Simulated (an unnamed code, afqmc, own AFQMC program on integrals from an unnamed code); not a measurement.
# How long does full CI take for GaAlH2?

GaAlH2 has 4 atoms, and is taken here as neutral and with spin multiplicity 1. A run at the full CI/6-31G level (46 basis functions) finished in 25 s in the unnamed code, on one NVIDIA H100 GPU and 2 threads of an AMD EPYC 7R13 (Zen 3).

Neighbour distances: Ga–Al 2.48 Å, Ga–H 1.57 Å. Single points, computed with the unnamed code.

| Method | Basis | Energy (hartree) | Correlation energy (hartree) | Wall time | Hardware | Notes |
| --- | --- | --- | --- | --- | --- | --- |
| PBE | cc-pVTZ (105 functions) | −2168.01948 | – | 14 s | 1 thread, AMD EPYC 7R13 (Zen 3) | unrestricted |
| revPBE | cc-pVTZ (105 functions) | −2168.26267 | – | 17 s | 1 thread, AMD EPYC 7R13 (Zen 3) | unrestricted |
| r²SCAN | cc-pVTZ (105 functions) | −2168.41217 | – | 46 s | 1 thread, AMD EPYC 7R13 (Zen 3) | unrestricted |
| HF | cc-pVTZ (105 functions) | −2166.31927 | – | 12 s | 1 thread, AMD EPYC 7R13 (Zen 3) | unrestricted |
| B3LYP | cc-pVTZ (105 functions) | −2168.53002 | – | 14 s | 1 thread, AMD EPYC 7R13 (Zen 3) | unrestricted |
| PBE0 | cc-pVTZ (105 functions) | −2168.08475 | – | 16 s | 1 thread, AMD EPYC 7R13 (Zen 3) | unrestricted |
| ωB97M-V | cc-pVTZ (105 functions) | −2168.32812 | – | 31 s | 1 thread, AMD EPYC 7R13 (Zen 3) | unrestricted |
| B2PLYP | cc-pVTZ (105 functions) | −2167.91661 | – | 19 s | 1 thread, AMD EPYC 7R13 (Zen 3) | 19 frozen orbitals; unrestricted |
| RPA@PBE | cc-pVTZ (105 functions) | −2166.56992 | −0.28812 | 19 s | 1 thread, AMD EPYC 7R13 (Zen 3) | 19 frozen orbitals; unrestricted |
| CCSD(T) | 6-31G (46 functions) | −2165.99364 | −0.08216 | 12 s | 1 thread, AMD EPYC 7R13 (Zen 3) | 19 frozen orbitals; unrestricted; also forces |
| CCSDT(Q) | cc-pVTZ (105 functions) | −2166.47796 | −0.17134 | 4.5 s | 1 × NVIDIA H100 + 2 threads, AMD EPYC 7R13 (Zen 3) | 19 frozen orbitals |
| CCSDTQ | cc-pVDZ (55 functions) | −2166.37728 | −0.14903 | 55 s | 1 × NVIDIA H100 + 2 threads, AMD EPYC 7R13 (Zen 3) | 19 frozen orbitals |
| full CI | 6-31G (46 functions) | −2165.99443 | – | 25 s | 1 × NVIDIA H100 + 2 threads, AMD EPYC 7R13 (Zen 3) | 19 frozen orbitals |

No ratio to PBE/cc-pVTZ is drawn for the higher levels, because of different hardware or settings or searches for a lower state. ⟨S²⟩ of the unrestricted determinant reaches 0.84, against 0.00 for a pure spin state. The T1 diagnostic reaches 0.091, so coupled cluster is less dependable here than usual.

The geometry is the same as above. Single point, run with afqmc (an in-house AFQMC program). Settings: cc-pVDZ (55 functions); 8 correlated electrons; integrals made beforehand. AFQMC/HF (phaseless, with the HF trial state; statistical error 1.68 millihartree) result: energy −2166.37811 hartree.

The full CI/6-31G run was launched with `dft run in.yaml --threads 2 --pin off --events-out ev --progress --plain --max-ram 24576MiB --backend cuda --devices 0, --max-vram 18GiB`.

Each time is the wall time of a single run on a shared host, where other jobs can slow it. Other jobs may have used the GPU too. The times of the unnamed code are those of a development build of December 2026. Unless noted, its times include a search for a lower state from other starts. The results hold for the settings shown, and need not be converged.
